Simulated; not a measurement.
# C5H7Al at 2 levels of theory: results, times and hardware

C5H7Al (SMILES [CH][C][CH+][CH]1[CH2][AlH2-]1) has 13 atoms, and is taken here as neutral and with spin multiplicity 1. A run at the CCSD(T)/def2-SVP level (123 basis functions) needed 16 s, on 2 threads of an Intel Xeon at 2.7 GHz.

Neighbour distances: Al–C 2.06 to 2.21 Å, C–C 1.23 to 1.45 Å, Al–H 1.59 Å, C–H 1.08 to 1.11 Å. Single points, run with an electronic-structure code. Each run used 2 threads of an Intel Xeon at 2.7 GHz.

| Method | Basis | Energy (hartree) | Correlation energy (hartree) | Wall time | Notes |
| --- | --- | --- | --- | --- | --- |
| MP2 | def2-TZVPP (295 functions) | −436.18841 | −0.88724 | 12 s | 10 frozen orbitals |
| CCSD(T) | def2-SVP (123 functions) | −435.82103 | −0.81670 | 16 s | 10 frozen orbitals |

No ratio is drawn from the two times, since the runs differ in settings.

The CCSD(T)/def2-SVP run was launched with `dft run input.yaml --threads 2 --pin off --max-ram 4350MiB --events-out events.jsonl --progress --plain --runs-dir runs`.

Each time is the wall time of a single run on a shared host, where other jobs can slow it. The program was a development build of December 2026, and later builds may differ in speed. Unless noted, its times include a search for a lower state from other starts. The results hold for the settings shown, and need not be converged.
